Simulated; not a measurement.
# The cost of calculations on C4H2Cl2Zr

C4H2Cl2Zr (SMILES C#[C][Zr]([Cl])([Cl])[C]#C) has 9 atoms, and is taken here as neutral and with spin multiplicity 3, which need not be its ground state. A run at the PBE0/def2-SVPD level (184 basis functions) needed 1.7 min, on 2 threads of an Arm Neoverse V2.

Neighbour distances: Zr–Cl 2.32 Å, Zr–C 2.25 Å, C–C 1.21 Å, C–H 1.06 Å. Single points, computed with an electronic-structure code. Settings: unrestricted. Each one ran with 2 threads of an Arm Neoverse V2.

| Method | Basis | Energy (hartree) | Wall time | Notes |
| --- | --- | --- | --- | --- |
| r²SCAN-D4 | def2-SVP (133 functions) | −1120.45990 | 8.1 s | no search from other starts; core potential |
| HF | STO-3G (67 functions) | −4563.14020 | 18 s |  |

No cost ratio is given, since the runs differ in settings. ⟨S²⟩ of the unrestricted determinant reaches 2.27, against 2.00 for a pure spin state.

Another geometry was used too. Neighbour distances: Zr–Cl 2.33 Å, Zr–C 2.16 Å, C–C 1.23 Å, C–H 1.08 Å. Single point, computed with an electronic-structure code. Settings: def2-SVPD (184 functions); unrestricted; core potential. PBE0 took 1.7 min on 2 threads of an Arm Neoverse V2. Result: energy −1120.08343 hartree.

The PBE0/def2-SVPD run was launched with `dft run input.yaml --threads 2 --pin off --max-ram 6090MiB --events-out events.jsonl --progress --plain --runs-dir runs`.

Times are wall-clock times, each measured once on a host shared with other jobs, which makes it rough. The program was a development build of December 2026, and later builds may differ in speed. Unless noted, its times include a search for a lower state from other starts. The results hold for the settings shown, and need not be converged.
